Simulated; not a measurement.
# How long does CCSD(T) take for C4H2F3NO?

C4H2F3NO (SMILES N#CC1(C(F)(F)F)CO1) has 11 atoms, and is taken here as neutral and with spin multiplicity 1. A run at the CCSD(T)/def2-SVP level (136 basis functions) finished in 57 s, on 2 threads of an Arm Neoverse V2. Every run below took under a minute.

Neighbour distances include: C–F 1.33 to 1.34 Å, C–O 1.41 to 1.42 Å, C–N 1.16 Å, C–C 1.45 to 1.52 Å. Single points, run with an electronic-structure code. Each one ran with 2 threads of an Arm Neoverse V2.
- MP2 (def2-TZVPP, 307 functions; 9 frozen orbitals): 13 s; energy −582.23152 hartree, correlation energy −1.78415 hartree
- CCSD(T) (def2-SVP, 136 functions; 9 frozen orbitals): 57 s; energy −581.21497 hartree, correlation energy −1.47144 hartree

No cost ratio is given, since the runs differ in settings.

Another geometry was used too. Neighbour distances include: C–F 1.33 to 1.34 Å, C–O 1.39 Å, C–N 1.14 Å, C–C 1.44 to 1.53 Å. Single point, run with an electronic-structure code. Settings: def2-SVP (136 functions); no search from other starts. r²SCAN-D4 took 2.7 s on 2 threads of an Arm Neoverse V2. Result: energy −582.34788 hartree, HOMO–LUMO gap 6.69 eV.

The CCSD(T)/def2-SVP run was launched with `dft run input.yaml --threads 2 --pin off --max-ram 5220MiB --events-out events.jsonl --progress --plain --runs-dir runs`.

Each time is the wall time of a single run on a host shared with other jobs, which makes it rough. The program was a development build of December 2026, and later builds may differ in speed. Unless noted, its times include a search for a lower state from other starts. Results belong to these settings; their convergence is not shown here.
